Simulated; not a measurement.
# How long does r²SCAN take for TaNb2O5?

The system is a crystal of composition TaNb2O5. A run at the r²SCAN level (16 atoms, 10×10×4 k mesh) took 3.3 min, on 1 thread of an Intel Xeon at 2.7 GHz. Every run below took under ten minutes.

Cell: 16 atoms, space group Cmcm, edges of 5.130, 5.130 and 11.484 Å, angles of 90°, 90° and 136.6°, 12.98 Å³ per atom. Single points with forces and stress, run with an electronic-structure code. Settings: a 10×10×4 k mesh; no spin polarisation. Each run used 1 thread of an Intel Xeon at 2.7 GHz.

| Method | Basis | Gap (eV) | Pressure (GPa) | Largest force (eV/Å) | Wall time | Notes |
| --- | --- | --- | --- | --- | --- | --- |
| PBE | PAW, 420 eV | none | 0.0 | 0.006 | 6.8 min | also bands on a path, DOS, populations and fields on a grid |
| r²SCAN | PAW, 500 eV | none | −4.2 | 0.448 | 3.3 min |  |

No cost ratio is given, since the runs differ in settings.

The r²SCAN run was launched with `dft run input.yaml --threads 1 --pin off --max-ram 2560MiB --backend cpu --events-out ev --progress --plain --runs-dir out`.

Times are wall-clock times, each measured once on a host shared with other jobs, which makes it rough. The program was a development build of December 2026, and later builds may differ in speed. Results belong to these settings; their convergence is not shown here.
